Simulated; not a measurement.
# C2H5CuOSi at 4 levels of theory: results, times and hardware

C2H5CuOSi (SMILES CC[Si](=O)[Cu]) has 10 atoms, and is taken here as neutral and with spin multiplicity 1. A run at the CCSD(T)/def2-SVP level (116 basis functions) needed 31 s, on 2 threads of an Arm Neoverse V1.

Neighbour distances include: Cu–Si 2.21 Å, Si–O 1.56 Å, Si–C 1.91 Å, C–C 1.53 Å. Single points, computed with an electronic-structure code. Each run used 2 threads of an Arm Neoverse V1.

| Method | Basis | Energy (hartree) | Correlation energy (hartree) | HOMO–LUMO gap (eV) | Dipole (D) | Wall time | Notes |
| --- | --- | --- | --- | --- | --- | --- | --- |
| PBE0 | def2-TZVPD (250 functions) | −2084.00935 | – | 4.21 | 6.07 | 15 s | also forces |
| MP2 | def2-TZVPP (269 functions) | −2083.01976 | −1.57632 | – | – | 11 s | 13 frozen orbitals |
| CCSD(T) | def2-SVP (116 functions) | −2081.91380 | −0.99335 | – | – | 31 s | 13 frozen orbitals |

No ratio to PBE0/def2-TZVPD is drawn for MP2/def2-TZVPP or CCSD(T)/def2-SVP, since the runs differ in settings.

Another geometry was used too. Neighbour distances include: Cu–Si 2.24 Å, Si–O 1.52 Å, Si–C 1.94 Å, C–C 1.52 Å. Single point, run with an electronic-structure code. Settings: def2-SVP (116 functions); no search from other starts. r²SCAN-D4 took 3.6 s on 2 threads of an Arm Neoverse V1. Result: energy −2083.89169 hartree.

The CCSD(T)/def2-SVP run was launched with `dft run input.yaml --threads 2 --pin off --max-ram 4350MiB --events-out events.jsonl --progress --plain --runs-dir runs`.

Times are wall-clock times, each measured once on a host shared with other jobs, which makes it rough. The times of the program are those of a development build of December 2026. Unless noted, its times include a search for a lower state from other starts. Results belong to these settings; their convergence is not shown here.
